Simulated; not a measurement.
The cost of calculations on Eu2BN2Br

The system is a periodic cell of composition Eu2BN2Br. A run at the r²SCAN level (24 atoms, 3×3×3 k mesh) finished in 56 s, on 8 threads of an Arm Neoverse V2. Every run below took under five minutes.

Starting cell: 24 atoms, space group P1, edges of 8.177, 8.177 and 10.160 Å, angles of 66.3°, 66.3° and 60°, 21.71 Å³ per atom. Relaxation of the atoms, computed with an electronic-structure code. Further output: populations. Settings: plane waves to 420 eV with PAW; a 2×2×2 k mesh; spin-polarised. PBE+U (U = 6 eV on Eu) took 97 s on 8 threads of an Arm Neoverse V1. Result: gap 1.76 eV, net moment 56.00 μB.

Another cell: 24 atoms, space group R-3m, edges of 8.051, 8.051 and 10.014 Å, angles of 66.3°, 66.3° and 60°, 20.75 Å³ per atom. Single point with forces, stress, populations and fields on a grid, computed with an electronic-structure code. Settings: plane waves to 500 eV with PAW; a 3×3×3 k mesh; spin-polarised. r²SCAN took 56 s on 8 threads of an Arm Neoverse V2. Result: gap 0.13 eV, pressure 0.0 GPa, net moment 56.00 μB.

The r²SCAN run was launched with:
    dft run input.yaml --threads 8 --pin off --max-ram 14336MiB --backend cpu --events-out ev --progress --plain --runs-dir out

Each time is the wall time of a single run on a shared host, where other jobs can slow it. The times of the program are those of a development build of December 2026. Gaps are read on the k mesh, which can miss the band edges. Some runs may not have reached the lowest state. The results hold for the settings shown, and need not be converged.
